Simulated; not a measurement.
# How long does HSE06 take for SiC?

The system is a periodic cell of composition SiC. A run at the HSE06 level (128 atoms, 1×1×1 shifted k mesh) took 54 s, on one NVIDIA H100 GPU and 4 threads of an AMD EPYC 7R13 (Zen 3). Every run below took under a minute.

Cell: 128 atoms, space group F-43m, edges of 12.388 Å, angles of 60°, 10.50 Å³ per atom. Single points, run with an electronic-structure code. Settings: a 1×1×1 shifted k mesh; no spin polarisation. Each one ran with one NVIDIA H100 GPU and 4 threads of an AMD EPYC 7R13 (Zen 3).
- PBE (plane waves to 420 eV with PAW (an earlier set)): 3.7 s; gap 1.69 eV
- r²SCAN (plane waves to 500 eV with PAW (an earlier set); also forces and stress): 5.9 s; gap 2.05 eV, pressure −3.3 GPa, largest force 0.030 eV/Å
- HSE06 (plane waves to 420 eV with PAW (an earlier set); also forces and stress): 54 s; gap 2.61 eV, pressure −4.5 GPa, largest force 0.032 eV/Å

No ratio to PBE is drawn for r²SCAN or HSE06, since the runs differ in settings. The gap is 0.92 eV wider with HSE06 than with PBE.

Times are wall-clock times, each measured once on a host shared with other jobs, which makes it rough. Other jobs may have used the GPU too. The times of the program are those of a development build of December 2026. Gaps are read on the k mesh, which can miss the band edges. The results hold for the settings shown, and need not be converged.
